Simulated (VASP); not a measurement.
# What PBE and r²SCAN cost for Ba6Lu2W3O18

The system is a periodic cell of composition Ba6Lu2W3O18. A run at the r²SCAN level (29 atoms, 4×4×4 k mesh) needed 18 min in VASP, on one NVIDIA H100 GPU and 4 MPI ranks on an AMD EPYC 7R13 (Zen 3).

Cell: 29 atoms, space group R-3m, edges of 14.585 Å, angles of 23.1°, 14.50 Å³ per atom. Single points with forces, stress and field gradients, computed with VASP 6.6.1. Settings: no spin polarisation. Each run used one NVIDIA H100 GPU and 4 MPI ranks on an AMD EPYC 7R13 (Zen 3).

| Method | Basis | k mesh | Gap (eV) | Pressure (GPa) | Largest force (eV/Å) | Wall time |
| --- | --- | --- | --- | --- | --- | --- |
| PBE | PAW (Ba_sv, Lu, O, W_sv), 520 eV | 5×5×5 | 2.72 | 5.3 | 0.212 | 13 min |
| r²SCAN | PAW (Ba_sv, Lu, O, W_sv), 580 eV | 4×4×4 | 3.03 | 1.8 | 0.207 | 18 min |

No cost ratio is given, since the runs differ in settings. The time of r²SCAN includes a first step with PBE, which took 6.5 min. A busy host probably lengthened the runs of PBE and r²SCAN.

Each step of the r²SCAN run was launched with `mpirun -np 4 vasp_std > vasp.out`.

Times are wall-clock times, each measured once on a shared host, where other jobs can slow it. Other jobs may have used the GPU too. Gaps are read on the k mesh, which can miss the band edges. Results belong to these settings; their convergence is not shown here.
